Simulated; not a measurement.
# CH5NSi: results and run times by method

CH5NSi (SMILES NC=[SiH2]) has 8 atoms, and is taken here as neutral and with spin multiplicity 1. A run at the CCSD(T)/def2-TZVPP level (174 basis functions) finished in 31 s, on 2 threads of an Arm Neoverse V1. Every run below took under a minute.

Neighbour distances include: Si–C 1.78 Å, C–N 1.35 Å, Si–H 1.49 Å, N–H 1.00 to 1.01 Å. Single points, run with an electronic-structure code. Settings: def2-TZVPP (174 functions). Hardware for each run: 2 threads of an Arm Neoverse V1.

| Method | Energy (hartree) | Correlation energy (hartree) | HOMO–LUMO gap (eV) | Wall time | Notes |
| --- | --- | --- | --- | --- | --- |
| PBE-D4 | −385.07795 | – | – | 1.8 s |  |
| r²SCAN-D4 | −385.26024 | – | – | 3.8 s |  |
| B3LYP-D4 | −385.37767 | – | – | 2.3 s |  |
| PBE0-D4 | −385.10758 | – | 4.16 | 2.3 s |  |
| ωB97M-V | −385.26644 | – | – | 7.5 s |  |
| CCSD(T) | −384.69479 | −0.56458 | – | 31 s | 7 frozen orbitals |

With matching settings and hardware, r²SCAN-D4 took about 2.1 times as long as PBE-D4, ωB97M-V about 4.2 times and CCSD(T) about 17 times.

The CCSD(T) run was launched with `dft run in.yaml --threads 2 --pin off --events-out ev --progress --plain --max-ram 4352MiB`.

Each time is the wall time of a single run on a host shared with other jobs, which makes it rough. The program was a development build of December 2026, and later builds may differ in speed. Unless noted, its times include a search for a lower state from other starts. Results belong to these settings; their convergence is not shown here.
